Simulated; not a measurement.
# The cost of calculations on Li2CaS2

The system is a crystal of composition Li2CaS2. A relaxation of cell and atoms at the r²SCAN+rVV10 level (5 atoms, 6×6×6 k mesh) needed 73 s, on 2 threads of an Arm Neoverse V1.

Starting cell: 5 atoms, space group Immm, edges of 5.126 Å, angles of 134.3°, 97.7° and 99.7°, 17.77 Å³ per atom. Relaxation of cell and atoms, run with an electronic-structure code. Settings: plane waves to 500 eV with PAW; a 6×6×6 k mesh; no spin polarisation. r²SCAN+rVV10 took 73 s on 2 threads of an Arm Neoverse V1. Result: relaxed volume 18.13 Å³/atom, gap 2.27 eV.

Starting cell: 10 atoms, space group P1, edges of 10.285, 5.073 and 5.107 Å, angles of 133.5°, 97.9° and 99.5°, 17.83 Å³ per atom. Relaxation of cell and atoms, computed with an electronic-structure code. Settings: plane waves to 420 eV with PAW; a 6×6×6 k mesh; no spin polarisation. PBEsol took 12 min on 2 threads of an Arm Neoverse V1. Result: relaxed volume 17.68 Å³/atom, gap 2.22 eV.

The r²SCAN+rVV10 run was launched with `dft run input.yaml --threads 2 --pin off --max-ram 2211MiB --backend cpu --events-out ev --progress --plain --runs-dir out`.

Each time is the wall time of a single run on a shared host, where other jobs can slow it. The program was a development build of December 2026, and later builds may differ in speed. Gaps are read on the k mesh, which can miss the band edges. Results belong to these settings; their convergence is not shown here.
